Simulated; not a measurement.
# The cost of calculations on In3Bi2P

The system is a crystal of composition In3Bi2P. A run at the HSE06 level (6 atoms, 6×6×2 k mesh) took 94 s, on 4 threads of an Arm Neoverse V2. Every run below took under five minutes.

Cell: 6 atoms, space group P3m1, edges of 4.572, 4.572 and 11.265 Å, angles of 90°, 90° and 120°, 33.99 Å³ per atom. Single points with forces and stress, run with an electronic-structure code. Settings: a 6×6×2 k mesh; no spin polarisation. Hardware for each run: 4 threads of an Arm Neoverse V2.
- r²SCAN (plane waves to 500 eV with PAW): 6.8 s; no gap, pressure 0.0 GPa, largest force 0.001 eV/Å
- HSE06 (plane waves to 420 eV with PAW): 94 s; no gap, pressure −0.2 GPa, largest force 0.016 eV/Å

No cost ratio is given, since the runs differ in settings.

The HSE06 run was launched with `dft run input.yaml --threads 4 --pin off --max-ram 4608MiB --backend cpu --events-out ev --progress --plain --runs-dir out`.

Each time is the wall time of a single run on a shared host, where other jobs can slow it. The program was a development build of December 2026, and later builds may differ in speed. Results belong to these settings; their convergence is not shown here.
